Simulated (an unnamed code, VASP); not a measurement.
# VFe2Si: PBE and r²SCAN

The system is a crystal of composition VFe2Si. A relaxation of cell and atoms at the r²SCAN level (4 atoms, 14×14×14 k mesh) needed 3.1 min in the unnamed code, on 1 thread of an Arm Neoverse V2.

Starting cell: 4 atoms, space group Fm-3m, edges of 3.975 Å, angles of 60°, 11.10 Å³ per atom. Relaxation of cell and atoms, run with the unnamed code. Further output: populations. Settings: plane waves to 500 eV with PAW; a 14×14×14 k mesh; spin-polarised. r²SCAN took 3.1 min on 1 thread of an Arm Neoverse V2. Result: relaxed volume 10.89 Å³/atom, no gap, net moment 0.89 μB.

The cell is the same as at the start above. Single point with populations, run with VASP 6.6.1. Settings: plane waves to 600 eV with PAW (Fe, Si, V_sv); a 14×14×14 k mesh; spin-polarised; PBE. Result: no gap, pressure 0.0 GPa, net moment 0.83 μB.

The r²SCAN run was launched with `dft run input.yaml --threads 1 --pin off --max-ram 2560MiB --backend cpu --events-out ev --progress --plain --runs-dir out`.

Each time is the wall time of a single run on a host shared with other jobs, which makes it rough. The unnamed code was a development build of December 2026, and later builds may differ in speed. With spin, its times can include a search for a lower state. Some runs may not have reached the lowest state. Results belong to these settings; their convergence is not shown here.
